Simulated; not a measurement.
# What PBE and r²SCAN cost for W2MoTe4S2

The system is a crystal of composition W2MoTe4S2. A run at the r²SCAN level (9 atoms, 9×9×1 k mesh) took 2.3 min, on 2 threads of an Intel Xeon at 2.5 GHz (Skylake/Cascade Lake).

Cell: 9 atoms, space group P3m1, edges of 3.420, 3.420 and 32.596 Å, angles of 90°, 90° and 120°, 36.69 Å³ per atom. Single points with forces, stress, Bader charges and fields on a grid, run with an electronic-structure code. Settings: plane waves to 500 eV with PAW; a 9×9×1 k mesh; no spin polarisation. Hardware for each run: 2 threads of an Intel Xeon at 2.5 GHz (Skylake/Cascade Lake).

| Method | Gap (eV) | Pressure (GPa) | Largest force (eV/Å) | Wall time |
| --- | --- | --- | --- | --- |
| PBE | 0.05 | −0.1 | 0.111 | 2.0 min |
| r²SCAN | 0.05 | −1.0 | 0.372 | 2.3 min |

No cost ratio is given, since the runs differ in settings.

The r²SCAN run was launched with `dft run input.yaml --threads 2 --pin off --max-ram 4096MiB --backend cpu --events-out ev --progress --plain --runs-dir out`.

Each time is the wall time of a single run on a shared host, where other jobs can slow it. The program was a development build of December 2026, and later builds may differ in speed. Gaps are read on the k mesh, which can miss the band edges. Results belong to these settings; their convergence is not shown here.
